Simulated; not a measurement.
How long does r²SCAN take for GaSnSe2?

The system is a crystal of composition GaSnSe2. A run at the r²SCAN level (4 atoms, 12×12×6 k mesh) needed 68 s, on 1 thread of an Intel Xeon at 2.7 GHz.

Starting cell: 4 atoms, space group P3m1, edges of 4.126, 4.126 and 7.667 Å, angles of 90°, 90° and 120°, 28.26 Å³ per atom. Relaxation of cell and atoms, computed with an electronic-structure code. Further output: fields on a grid. Settings: plane waves to 420 eV with PAW; a 12×12×6 k mesh; no spin polarisation. PBE took 14 min on 1 thread of an Intel Xeon at 2.7 GHz. Result: relaxed volume 28.13 Å³/atom, no gap.

Another cell: 4 atoms, space group P3m1, edges of 3.868, 3.868 and 8.684 Å, angles of 90°, 90° and 120°, 28.13 Å³ per atom. Single point with forces and stress, run with an electronic-structure code. Settings: plane waves to 500 eV with PAW; a 12×12×6 k mesh; no spin polarisation. r²SCAN took 68 s on 1 thread of an Intel Xeon at 2.7 GHz. Result: no gap, pressure −1.6 GPa, largest force 0.306 eV/Å.

The r²SCAN run was launched with:
    dft run input.yaml --threads 1 --pin off --max-ram 2560MiB --backend cpu --events-out ev --progress --plain --runs-dir out

Times are wall-clock times, each measured once on a host shared with other jobs, which makes it rough. The program was a development build of December 2026, and later builds may differ in speed. Results belong to these settings; their convergence is not shown here.
